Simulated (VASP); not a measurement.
# Timings for Al30NO48: PBE and r²SCAN

The system is a supercell of composition Al30NO48 with a charge of +1 per cell. A run at the r²SCAN level (79 atoms, 1×1×1 k mesh) took 3.5 h in VASP, with 1 MPI rank on an Intel Xeon Platinum 8259CL (Cascade Lake).

Cell: 79 atoms, edges of 10.361 Å, angles of 55.3°, 8.87 Å³ per atom. Single points with forces, stress and populations, run with VASP 6.6.1. Settings: a 1×1×1 k mesh; spin-polarised; total moment held.

| Method | Basis | Largest force (eV/Å) | Net moment (μB) | Wall time | Hardware |
| --- | --- | --- | --- | --- | --- |
| PBE | PAW (Al, N, O), 520 eV | 0.353 | 2.00 | 43 min | 1 MPI rank, Intel Xeon Platinum 8259CL (Cascade Lake) |
| r²SCAN | PAW (Al, N, O), 580 eV | 0.193 | 2.00 | 3.5 h | 1 MPI rank, Intel Xeon Platinum 8259CL (Cascade Lake) |
| r²SCAN | PAW (Al, N, O), 580 eV | 0.193 | 2.00 | 20 min | 1 × NVIDIA H100 + 1 MPI rank, AMD EPYC 7R13 (Zen 3) |

No ratio to PBE is drawn for r²SCAN (CPU) or r²SCAN (GPU), since the runs differ in hardware or settings. The times of r²SCAN (CPU) and r²SCAN (GPU) include a first step with PBE, which took 62 min and 7.7 min. A busy host probably lengthened the run of r²SCAN (GPU).

Each step of the r²SCAN (CPU) run was launched with `mpirun -np 1 vasp_gam > vasp.out`.

Each time is the wall time of a single run on a host shared with other jobs, which makes it rough. Other jobs may have used the GPU too. The 1×1×1 mesh is coarse, and a denser one would cost more. The results hold for the settings shown, and need not be converged.
